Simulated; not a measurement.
# The cost of calculations on KAsF6

The system is a crystal of composition KAsF6. A run at the HSE06 level (8 atoms, 4×4×4 k mesh) needed 29 s, on one NVIDIA H100 GPU and 2 threads of an AMD EPYC 7R13 (Zen 3).

Cell: 8 atoms, space group R-3m, edges of 4.881 Å, angles of 98.2°, 14.04 Å³ per atom. Single points with forces and stress, computed with an electronic-structure code. Settings: no spin polarisation.

| Method | Basis | k mesh | Gap (eV) | Pressure (GPa) | Largest force (eV/Å) | Wall time | Hardware | Notes |
| --- | --- | --- | --- | --- | --- | --- | --- | --- |
| PBE | PAW, 420 eV | 6×6×6 | 5.50 | 5.4 | 0.671 | 5.2 s | 2 threads, AMD EPYC 7R13 (Zen 3) | also bands on a path |
| r²SCAN | PAW, 500 eV | 4×4×4 | 6.36 | 0.0 | 0.000 | 4.7 s | 2 threads, Arm Neoverse V1 |  |
| HSE06 | PAW, 420 eV | 4×4×4 | 7.96 | 0.1 | 0.278 | 29 s | 1 × NVIDIA H100 + 2 threads, AMD EPYC 7R13 (Zen 3) | also bands on a path |
| PBE0 | PAW, 420 eV | 4×4×4 | 8.74 | 0.2 | 0.271 | 51 s | 1 × NVIDIA H100 + 2 threads, AMD EPYC 7R13 (Zen 3) | also bands on a path |

No ratio to PBE is drawn for r²SCAN, HSE06 or PBE0, since the runs differ in hardware and settings.

Starting cell: 8 atoms, space group R-3m, edges of 5.063 Å, angles of 98.1°, 15.68 Å³ per atom. Relaxation of cell and atoms, computed with an electronic-structure code. Settings: plane waves to 500 eV with PAW; a 6×6×6 k mesh; no spin polarisation. r²SCAN took 53 s on 2 threads of an AMD EPYC 7R13 (Zen 3). Result: relaxed volume 14.04 Å³/atom, gap 6.36 eV.

The r²SCAN (relaxation) run was launched with `dft run input.yaml --threads 2 --pin off --max-ram 29491MiB --backend cpu --events-out ev --progress --plain --runs-dir out`.

Times are wall-clock times, each measured once on a shared host, where other jobs can slow it. Other jobs may have used the GPU too. The program was a development build of December 2026, and later builds may differ in speed. Gaps are read on the k mesh, which can miss the band edges. The results hold for the settings shown, and need not be converged.
